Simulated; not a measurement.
# CH11BSi3 at 2 levels of theory: results, times and hardware

CH11BSi3 has 16 atoms, and is taken here as neutral and with spin multiplicity 1. A run at the CCSD(T)/def2-SVP level (137 basis functions) finished in 20 s, on 2 threads of an Intel Xeon Platinum 8259CL (Cascade Lake).

Neighbour distances include: Si–Si 2.37 to 2.59 Å, Si–C 1.89 Å, B–Si 1.90 to 2.24 Å, Si–H 1.50 to 1.51 Å. Single points, run with an electronic-structure code. Hardware for each run: 2 threads of an Intel Xeon Platinum 8259CL (Cascade Lake).
- MP2 (def2-TZVPP, 342 functions; 17 frozen orbitals): 20 s; energy −936.43450 hartree, correlation energy −0.68830 hartree
- CCSD(T) (def2-SVP, 137 functions; 17 frozen orbitals): 20 s; energy −936.03713 hartree, correlation energy −0.66867 hartree

No ratio is drawn from the two times, since the runs differ in settings.

The CCSD(T)/def2-SVP run was launched with `dft run input.yaml --threads 2 --pin off --max-ram 5220MiB --events-out events.jsonl --progress --plain --runs-dir runs`.

Times are wall-clock times, each measured once on a shared host, where other jobs can slow it. The program was a development build of December 2026, and later builds may differ in speed. Unless noted, its times include a search for a lower state from other starts. The results hold for the settings shown, and need not be converged.
